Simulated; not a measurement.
# CH5BSb: results and run times by method

CH5BSb has 8 atoms, and is taken here with a charge of +1 and with spin multiplicity 1. A run at the CCSD(T)/def2-TZVP level (142 basis functions) took 72 s, on 1 thread of an Intel Xeon at 2.5 GHz (Skylake/Cascade Lake). Every run below took under five minutes.

Neighbour distances include: C–Sb 2.28 Å, B–Sb 2.50 Å, B–C 1.51 Å, Sb–H 1.74 to 2.00 Å. Single points, computed with an electronic-structure code. Settings: core potential. Hardware for each run: 1 thread of an Intel Xeon at 2.5 GHz (Skylake/Cascade Lake).

| Method | Basis | Energy (hartree) | Correlation energy (hartree) | HOMO–LUMO gap (eV) | Wall time | Notes |
| --- | --- | --- | --- | --- | --- | --- |
| PBE0 | def2-TZVPD (175 functions) | −305.82563 | – | 5.02 | 16 s | also forces |
| CCSD(T) | def2-TZVP (142 functions) | −305.07422 | −0.64223 | – | 72 s | 6 frozen orbitals |

No ratio is drawn from the two times, since the runs differ in settings.

The CCSD(T)/def2-TZVP run was launched with `dft run input.yaml --threads 1 --pin off --max-ram 2610MiB --events-out events.jsonl --progress --plain --runs-dir runs`.

Each time is the wall time of a single run on a host shared with other jobs, which makes it rough. The times of the program are those of a development build of December 2026. Unless noted, its times include a search for a lower state from other starts. Results belong to these settings; their convergence is not shown here.
